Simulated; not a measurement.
How long does CCSD(T) take for C5H11ClSi?

C5H11ClSi (SMILES C=C(C)C(C)[SiH2]Cl) has 18 atoms, and is taken here as neutral and with spin multiplicity 1. A run at the CCSD(T)/def2-SVP level (161 basis functions) finished in 50 s, on 4 threads of an Arm Neoverse V1.

Neighbour distances include: Si–Cl 2.09 Å, Si–C 1.91 Å, C–C 1.35 to 1.54 Å, Si–H 1.50 Å. Single points, computed with an electronic-structure code. Hardware for each run: 4 threads of an Arm Neoverse V1.

Method   Basis                       Energy (hartree)  Correlation energy (hartree)  Wall time  Notes
MP2      def2-TZVPP (393 functions)  −945.47510        −1.16971                      19 s       15 frozen orbitals
CCSD(T)  def2-SVP (161 functions)    −944.88940        −1.05548                      50 s       15 frozen orbitals

No ratio is drawn from the two times, since the runs differ in settings.

Another geometry was used too. Neighbour distances include: Si–Cl 2.01 Å, Si–C 1.92 Å, C–C 1.32 to 1.53 Å, Si–H 1.46 Å. Single point, run with an electronic-structure code. Settings: def2-SVP (161 functions); no search from other starts. r²SCAN-D4 took 3.0 s on 4 threads of an Arm Neoverse V1. Result: energy −946.31916 hartree.

The CCSD(T)/def2-SVP run was launched with:
    dft run input.yaml --threads 4 --pin off --max-ram 7830MiB --events-out events.jsonl --progress --plain --runs-dir runs

Each time is the wall time of a single run on a host shared with other jobs, which makes it rough. The times of the program are those of a development build of December 2026. Unless noted, its times include a search for a lower state from other starts. The results hold for the settings shown, and need not be converged.
